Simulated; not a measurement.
# How long does CCSD(T) take for C4H6N2OS?

C4H6N2OS (SMILES COc1nscc1N) has 14 atoms, and is taken here as neutral and with spin multiplicity 1. A run at the CCSD(T)/def2-SVP level (146 basis functions) finished in 39 s, on 4 threads of an Arm Neoverse V1.

Neighbour distances include: N–S 1.67 Å, C–S 1.73 Å, C–O 1.34 to 1.42 Å, C–N 1.31 to 1.38 Å. Single points, run with an electronic-structure code. Each run used 4 threads of an Arm Neoverse V1.

| Method | Basis | Energy (hartree) | Correlation energy (hartree) | Wall time | Notes |
| --- | --- | --- | --- | --- | --- |
| MP2 | def2-TZVPP (343 functions) | −737.83228 | −1.46255 | 12 s | 12 frozen orbitals |
| CCSD(T) | def2-SVP (146 functions) | −737.09929 | −1.26715 | 39 s | 12 frozen orbitals |

No ratio is drawn from the two times, since the runs differ in settings.

Another geometry was used too. Neighbour distances include: N–S 1.64 Å, C–S 1.72 Å, C–O 1.34 to 1.41 Å, C–N 1.30 to 1.38 Å. Single point, computed with an electronic-structure code. Settings: def2-SVP (146 functions); no search from other starts. r²SCAN-D4 took 2.2 s on 4 threads of an Arm Neoverse V1. Result: energy −738.34565 hartree.

The CCSD(T)/def2-SVP run was launched with `dft run input.yaml --threads 4 --pin off --max-ram 7830MiB --events-out events.jsonl --progress --plain --runs-dir runs`.

Times are wall-clock times, each measured once on a shared host, where other jobs can slow it. The times of the program are those of a development build of December 2026. Unless noted, its times include a search for a lower state from other starts. The results hold for the settings shown, and need not be converged.
